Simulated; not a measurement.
# What PBE and B3LYP cost for C4N4O4Ti

C4N4O4Ti has 13 atoms, and is taken here with a charge of −1 and with spin multiplicity 2. A run at the B3LYP-D4/def2-TZVP level (417 basis functions) needed 6.0 s, on one NVIDIA H100 GPU and 2 threads of an AMD EPYC 7R13 (Zen 3), building on an earlier run. Every run below took under ten seconds.

Neighbour distances: Ti–N 1.87 Å, C–O 1.18 Å, C–N 1.22 Å. Single points, run with an electronic-structure code. Settings: def2-TZVP (417 functions); unrestricted; no search from other starts; density fitting. Hardware for each run: one NVIDIA H100 GPU and 2 threads of an AMD EPYC 7R13 (Zen 3).

| Method | Energy (hartree) | Wall time | Notes |
| --- | --- | --- | --- |
| PBE-D4 | −1521.48905 | 8.5 s | started from an earlier run |
| B3LYP-D4 | −1522.43808 | 6.0 s | started from an earlier run |
| PBE0-D4 | −1521.46052 | 8.0 s |  |

No ratio to PBE-D4 is drawn for B3LYP-D4 or PBE0-D4, because of different settings or a start from an earlier run. The highest filled level lies above zero in at least one run, where the extra charge is then held only by the finite basis.

The B3LYP-D4 run was launched with `dft run in.yaml --threads 2 --pin off --events-out ev --progress --plain --max-ram 22528MiB --backend cuda --devices 0, --max-vram 18GiB`.

Times are wall-clock times, each measured once on a host shared with other jobs, which makes it rough. Other jobs may have used the GPU too. The times of the program are those of a development build of December 2026. The results hold for the settings shown, and need not be converged.
